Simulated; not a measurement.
# HfSi2 at 9 levels of theory: results, times and hardware

HfSi2 has 3 atoms, and is taken here as neutral and with spin multiplicity 3, which need not be its ground state. A run at the RPA@PBE/def2-TZVP level (114 basis functions) took 2.6 s, on 4 threads of an Arm Neoverse V2, building on an earlier run. Every run below took under a minute.

Neighbour distances: Hf–Si 2.46 Å, Si–Si 2.33 Å. Single points, computed with an electronic-structure code. Settings: def2-TZVP (114 functions); unrestricted; no search from other starts; core potential; started from an earlier run. Each run used 4 threads of an Arm Neoverse V2.

| Method | Energy (hartree) | Correlation energy (hartree) | Wall time | Notes |
| --- | --- | --- | --- | --- |
| LDA | −624.47038 | – | 1.6 s |  |
| PBE-D4 | −626.61910 | – | 3.1 s |  |
| r²SCAN-D4 | −626.84156 | – | 12 s |  |
| B3LYP-D4 | −626.92752 | – | 4.2 s |  |
| r²SCAN0-D4 | −626.78325 | – | 11 s |  |
| ωB97X-V | −626.71335 | – | 18 s |  |
| B2PLYP | −626.51565 | – | 4.2 s | 10 frozen orbitals |
| MP2 | −625.63882 | −0.44316 | 3.3 s | 10 frozen orbitals |
| RPA@PBE | −625.91194 | −0.76530 | 2.6 s | 10 frozen orbitals |

No ratio to PBE-D4 is drawn for the higher levels, because of a start from an earlier run. ⟨S²⟩ of the unrestricted determinant reaches 2.70, against 2.00 for a pure spin state.

The RPA@PBE run was launched with `dft run in.yaml --threads 4 --pin off --events-out ev --progress --plain --max-ram 3916MiB`.

Each time is the wall time of a single run on a host shared with other jobs, which makes it rough. The times of the program are those of a development build of December 2026. The results hold for the settings shown, and need not be converged.
